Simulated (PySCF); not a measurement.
# The cost of calculations on C11H11BCl2

C11H11BCl2 (SMILES CCc1ccc2c(c1)CC=C2B(Cl)Cl) has 25 atoms, and is taken here as neutral and with spin multiplicity 1. An NMR calculation at the PBE0/pcSseg-1 level (307 basis functions) finished in 86 s in PySCF, on 2 threads of an Intel Xeon Platinum 8488C (Sapphire Rapids). Every run below took under five minutes.

Neighbour distances: B–Cl 1.76 Å, C–C 1.36 to 1.53 Å, B–C 1.54 Å, C–H 1.09 to 1.11 Å. NMR calculations, computed with PySCF 2.14.0 (with in-house routines). Settings: pcSseg-1 (307 functions); density fitting. Hardware for each run: 2 threads of an Intel Xeon Platinum 8488C (Sapphire Rapids).
- PBE0 (also field gradients and a triplet excitation): 86 s; mean C shielding 70.5 ppm, mean H shielding 26.97 ppm, HOMO–LUMO gap 4.44 eV
- ωB97X-D: 1.7 min; mean C shielding 70.0 ppm, mean H shielding 27.10 ppm, HOMO–LUMO gap 7.86 eV

No ratio is drawn from the two times, since the runs differ in settings.

Each time is the wall time of a single run on a shared host, where other jobs can slow it. The results hold for the settings shown, and need not be converged.
